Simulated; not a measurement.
# Timings for CH3BBrF: r²SCAN and PBE0

CH3BBrF (SMILES CB(F)Br) has 7 atoms, and is taken here as neutral and with spin multiplicity 3, which need not be its ground state. A run at the PBE0/def2-TZVPD level (198 basis functions) took 26 s, on 2 threads of an Intel Xeon Platinum 8259CL (Cascade Lake). Every run below took under a minute.

Neighbour distances: B–Br 1.94 Å, B–F 1.32 Å, B–C 1.56 Å, C–H 1.10 to 1.11 Å. Single point, run with an electronic-structure code. Settings: def2-TZVPD (198 functions); unrestricted. PBE0 took 26 s on 2 threads of an Intel Xeon Platinum 8259CL (Cascade Lake). Result: energy −2738.23511 hartree.

Another geometry was used too. Neighbour distances: B–Br 1.88 Å, B–F 1.32 Å, B–C 1.57 Å, C–H 1.09 Å. Single point, computed with an electronic-structure code. Settings: def2-SVP (89 functions); unrestricted; no search from other starts. r²SCAN-D4 took 2.4 s on 2 threads of an Intel Xeon Platinum 8259CL (Cascade Lake). Result: energy −2738.11442 hartree.

The PBE0/def2-TZVPD run was launched with `dft run input.yaml --threads 2 --pin off --max-ram 4350MiB --events-out events.jsonl --progress --plain --runs-dir runs`.

Times are wall-clock times, each measured once on a host shared with other jobs, which makes it rough. The times of the program are those of a development build of December 2026. Unless noted, its times include a search for a lower state from other starts. Results belong to these settings; their convergence is not shown here.
